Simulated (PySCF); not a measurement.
# What BLYP and BHandHLYP cost for C6H10N2

C6H10N2 (SMILES C#CC(N)(C=C)CN) has 18 atoms, and is taken here as neutral and with spin multiplicity 1. A TDDFT calculation at the BHandHLYP/MINI level (50 basis functions) needed 3.3 s in PySCF, on 1 thread of an Intel Xeon 6975P-C (Granite Rapids). Every run below took under a minute.

Neighbour distances: C–N 1.45 to 1.46 Å, C–C 1.20 to 1.55 Å, N–H 1.01 to 1.02 Å, C–H 1.05 to 1.10 Å. TDDFT calculations with polarisability, run with PySCF 2.14.0 (with in-house routines). Settings: density fitting. Each one ran with 1 thread of an Intel Xeon 6975P-C (Granite Rapids).

| Method | Basis | Lowest singlet excitation (eV) | HOMO–LUMO gap (eV) | Wall time | Notes |
| --- | --- | --- | --- | --- | --- |
| BLYP | def2-SVPD (240 functions) | 4.43 | 4.37 | 40 s | 1 singlet and 2 triplets |
| BHandHLYP | MINI (50 functions) | 6.30 | 9.08 | 3.3 s | 6 singlets; Tamm–Dancoff |

No ratio is drawn from the two times, since the runs differ in settings.

Each time is the wall time of a single run on a host shared with other jobs, which makes it rough. Results belong to these settings; their convergence is not shown here.
